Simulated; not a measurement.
# WNH at 12 levels of theory: results, times and hardware

WNH has 3 atoms, and is taken here with a charge of +1 and with spin multiplicity 2. A run at the B2PLYP/def2-QZVPP level (168 basis functions) finished in 3.3 s, on one NVIDIA H100 GPU and 2 threads of an AMD EPYC 7R13 (Zen 3). Every run below took under a minute.

Neighbour distances: W–N 1.68 Å, N–H 1.02 Å. Single points, computed with an electronic-structure code. Settings: core potential.

| Method | Basis | Energy (hartree) | Correlation energy (hartree) | Wall time | Hardware | Notes |
| --- | --- | --- | --- | --- | --- | --- |
| PBE | def2-SVP (51 functions) | −121.99948 | – | 4.6 s | 1 thread, Intel Xeon 6975P-C (Granite Rapids) | unrestricted |
| B97M-V | def2-SVP (51 functions) | −121.99262 | – | 9.5 s | 1 thread, Intel Xeon 6975P-C (Granite Rapids) | unrestricted |
| r²SCAN | def2-SVP (51 functions) | −122.02734 | – | 2.1 s | 1 thread, Intel Xeon 6975P-C (Granite Rapids) | unrestricted |
| HF | def2-SVP (51 functions) | −121.04456 | – | 2.3 s | 1 thread, Intel Xeon 6975P-C (Granite Rapids) | unrestricted |
| B3LYP | def2-SVP (51 functions) | −122.04100 | – | 4.6 s | 1 thread, Intel Xeon 6975P-C (Granite Rapids) | unrestricted |
| PBE0 | def2-SVP (51 functions) | −121.94213 | – | 3.0 s | 1 thread, Intel Xeon 6975P-C (Granite Rapids) | unrestricted |
| ωB97M-V | def2-SVP (51 functions) | −121.89764 | – | 11 s | 1 thread, Intel Xeon 6975P-C (Granite Rapids) | unrestricted |
| B2PLYP | def2-SVP (51 functions) | −121.76953 | – | 3.5 s | 1 thread, Intel Xeon 6975P-C (Granite Rapids) | 5 frozen orbitals; unrestricted |
| B2PLYP | def2-QZVPP (168 functions) | −121.87530 | – | 3.3 s | 1 × NVIDIA H100 + 2 threads, AMD EPYC 7R13 (Zen 3) | 5 frozen orbitals; unrestricted |
| MP2 | def2-SVP (51 functions) | −121.44886 | −0.40434 | 4.2 s | 1 thread, Intel Xeon 6975P-C (Granite Rapids) | no frozen orbitals; unrestricted; density fitting; also forces |
| RPA@PBE | def2-SVP (51 functions) | −121.47286 | −0.46199 | 7.0 s | 1 thread, Intel Xeon 6975P-C (Granite Rapids) | 5 frozen orbitals; unrestricted |
| CCSD(T) | def2-SVP (51 functions) | −121.33991 | −0.34269 | 11 s | 1 thread, Intel Xeon 6975P-C (Granite Rapids) | 5 frozen orbitals; restricted open-shell; density fitting |
| CCSDT(Q) | def2-SVP (51 functions) | −121.34295 | −0.34569 | 55 s | 1 thread, Intel Xeon 6975P-C (Granite Rapids) | 5 frozen orbitals; restricted open-shell |

No ratio to PBE/def2-SVP is drawn for the higher levels, because of different hardware or settings or searches for a lower state. ⟨S²⟩ of the unrestricted determinant reaches 2.11, against 0.75 for a pure spin state.

The B2PLYP/def2-QZVPP run was launched with `dft run in.yaml --threads 2 --pin off --events-out ev --progress --plain --max-ram 16896MiB --backend cuda --devices 0, --max-vram 18GiB`.

Each time is the wall time of a single run on a host shared with other jobs, which makes it rough. Other jobs may have used the GPU too. The times of the program are those of a development build of December 2026. Unless noted, its times include a search for a lower state from other starts. The results hold for the settings shown, and need not be converged.
